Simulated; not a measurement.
# How long does CCSD(T) take for C2F2HfN2O2?

C2F2HfN2O2 has 9 atoms, and is taken here as neutral and with spin multiplicity 1. A run at the CCSD(T)/def2-SVP level (144 basis functions) needed 2.0 min, on 2 threads of an Arm Neoverse V1. Every run below took under five minutes.

Neighbour distances include: Hf–F 1.90 Å, Hf–O 1.97 Å, Hf–N 2.02 Å, C–O 1.16 to 1.27 Å. Single points, run with an electronic-structure code. Settings: core potential. Each run used 2 threads of an Arm Neoverse V1.
- MP2 (def2-TZVPP, 304 functions; 8 frozen orbitals): 14 s; energy −583.18793 hartree, correlation energy −1.93267 hartree
- CCSD(T) (def2-SVP, 144 functions; 8 frozen orbitals): 2.0 min; energy −582.12792 hartree, correlation energy −1.54709 hartree

No cost ratio is given, since the runs differ in settings.

The CCSD(T)/def2-SVP run was launched with `dft run input.yaml --threads 2 --pin off --max-ram 6090MiB --events-out events.jsonl --progress --plain --runs-dir runs`.

Times are wall-clock times, each measured once on a shared host, where other jobs can slow it. The program was a development build of December 2026, and later builds may differ in speed. Unless noted, its times include a search for a lower state from other starts. The results hold for the settings shown, and need not be converged.
